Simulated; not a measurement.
# Timings for CH7N3Si: PBE, CCSD(T) and more

CH7N3Si (SMILES N=C(N)[SiH2]N) has 12 atoms, and is taken here as neutral and with spin multiplicity 1. A run at the CCSD(T)/def2-TZVPP level (264 basis functions) finished in 3.1 min, on 4 threads of an Arm Neoverse V1. Every run below took under five minutes.

Neighbour distances include: Si–N 1.71 Å, Si–C 1.90 Å, C–N 1.28 to 1.36 Å, Si–H 1.49 Å. Single points, computed with an electronic-structure code. Each one ran with 4 threads of an Arm Neoverse V1.

| Method | Basis | Energy (hartree) | Correlation energy (hartree) | HOMO–LUMO gap (eV) | Dipole (D) | Wall time | Notes |
| --- | --- | --- | --- | --- | --- | --- | --- |
| PBE-D4 | def2-TZVPP (264 functions) | −495.79492 | – | 4.51 | 2.39 | 2.7 s | also forces |
| r²SCAN-D4 | def2-TZVPP (264 functions) | −496.04727 | – | 5.01 | 2.49 | 4.8 s | also forces |
| B3LYP-D4 | def2-TZVPP (264 functions) | −496.22861 | – | 6.24 | 2.61 | 4.5 s | also forces |
| PBE0-D4 | def2-TZVPP (264 functions) | −495.83219 | – | 6.70 | – | 3.0 s |  |
| ωB97X-V | def2-TZVPP (264 functions) | −496.07519 | – | 11.08 | – | 8.0 s |  |
| B2PLYP | def2-TZVPP (264 functions) | −495.90112 | – | – | – | 5.5 s | 9 frozen orbitals |
| MP2 | def2-QZVPP (508 functions) | −495.34149 | −0.97856 | – | – | 26 s | 9 frozen orbitals |
| CCSD(T) | def2-TZVPP (264 functions) | −495.33383 | −0.99019 | – | – | 3.1 min | 9 frozen orbitals |

At the same numerical settings on the same kind of machine, r²SCAN-D4/def2-TZVPP took about 1.8 times as long as PBE-D4/def2-TZVPP, and B3LYP-D4/def2-TZVPP about 1.7 times. No ratio to PBE-D4/def2-TZVPP is drawn for the other higher levels, since the runs differ in settings.

The CCSD(T)/def2-TZVPP run was launched with `dft run in.yaml --threads 4 --pin off --events-out ev --progress --plain --max-ram 10444MiB`.

Times are wall-clock times, each measured once on a shared host, where other jobs can slow it. The program was a development build of December 2026, and later builds may differ in speed. Unless noted, its times include a search for a lower state from other starts. The results hold for the settings shown, and need not be converged.
